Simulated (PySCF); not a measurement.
# C3H8BNOS at 2 levels of theory: results, times and hardware

C3H8BNOS (SMILES [BH3-][N+]#CCS(C)=O) has 15 atoms, and is taken here as neutral and with spin multiplicity 1. An NMR calculation at the PBE0/pcSseg-1 level (166 basis functions) finished in 11 s in PySCF, on 1 thread of an AMD EPYC 9R45 (Zen 5).

Neighbour distances include: S–O 1.46 Å, C–S 1.84 to 1.92 Å, C–N 1.15 Å, B–N 1.46 Å. NMR calculations, computed with PySCF 2.14.0 (with in-house routines). Settings: density fitting. Each one ran with 1 thread of an AMD EPYC 9R45 (Zen 5).
- PW91 (6-31++G**, 178 functions): 20 s; mean C shielding 131.3 ppm, mean H shielding 29.12 ppm, HOMO–LUMO gap 3.85 eV
- PBE0 (pcSseg-1, 166 functions; also field gradients): 11 s; mean C shielding 119.1 ppm, mean H shielding 29.06 ppm, HOMO–LUMO gap 5.94 eV

No ratio is drawn from the two times, since the runs differ in settings.

Times are wall-clock times, each measured once on a shared host, where other jobs can slow it. Results belong to these settings; their convergence is not shown here.
